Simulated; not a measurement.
# GeTeI6 at 2 levels of theory: results, times and hardware

The system is a crystal of composition GeTeI6. A relaxation of cell and atoms at the r²SCAN+rVV10 level (8 atoms, 6×6×2 k mesh) took 3.5 min, on 4 threads of an Arm Neoverse V2.

Starting cell: 8 atoms, space group P4/mmm, edges of 4.862, 4.862 and 10.182 Å, angles of 90°, 30.08 Å³ per atom. Relaxation of cell and atoms, computed with an electronic-structure code. Settings: plane waves to 500 eV with PAW; a 6×6×2 k mesh; no spin polarisation. r²SCAN+rVV10 took 3.5 min on 4 threads of an Arm Neoverse V2. Result: relaxed volume 35.39 Å³/atom, no gap.

Starting cell: 8 atoms, space group P4/mmm, edges of 5.696, 5.696 and 11.233 Å, angles of 90°, 45.56 Å³ per atom. Relaxation of cell and atoms, computed with an electronic-structure code. Further output: fields on a grid. Settings: plane waves to 420 eV with PAW; a 4×4×2 k mesh; no spin polarisation. PBEsol took 32 s on 4 threads of an Arm Neoverse V2. Result: relaxed volume 30.08 Å³/atom, no gap.

The r²SCAN+rVV10 run was launched with `dft run input.yaml --threads 4 --pin off --max-ram 4608MiB --backend cpu --events-out ev --progress --plain --runs-dir out`.

Times are wall-clock times, each measured once on a shared host, where other jobs can slow it. The times of the program are those of a development build of December 2026. The results hold for the settings shown, and need not be converged.
